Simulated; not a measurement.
# PdP2Cl2F6: results and run times by method

PdP2Cl2F6 has 11 atoms, and is taken here as neutral and with spin multiplicity 3, which need not be its ground state. A run at the MP2/def2-SVP level (187 basis functions) took 17 s, on 6 threads of an Intel Xeon at 2.5 GHz, building on an earlier run. Every run below took under five minutes.

Neighbour distances: Pd–Cl 2.37 Å, Pd–P 2.40 Å, P–F 1.58 to 1.59 Å. Single points, computed with an electronic-structure code. Settings: unrestricted; no search from other starts; core potential; started from an earlier run. Each run used 6 threads of an Intel Xeon at 2.5 GHz.
- PBE-D4 (def2-TZVP, 374 functions): 15 s; energy −2329.49518 hartree
- revPBE-D4 (def2-TZVP, 374 functions): 15 s; energy −2330.28176 hartree
- r²SCAN-D4 (def2-TZVP, 374 functions): 42 s; energy −2330.40361 hartree
- PBE0-D4 (def2-TZVP, 374 functions): 73 s; energy −2329.55512 hartree
- r²SCAN0-D4 (def2-TZVP, 374 functions): 4.6 min; energy −2330.23320 hartree
- MP2 (def2-SVP, 187 functions; 26 frozen orbitals): 17 s; energy −2325.28641 hartree, correlation energy −1.96365 hartree

No ratio to PBE-D4/def2-TZVP is drawn for the higher levels, because of different settings or a start from an earlier run.

The MP2/def2-SVP run was launched with `dft run in.yaml --threads 6 --pin off --events-out ev --progress --plain --max-ram 7833MiB`.

Each time is the wall time of a single run on a host shared with other jobs, which makes it rough. The program was a development build of December 2026, and later builds may differ in speed. Results belong to these settings; their convergence is not shown here.
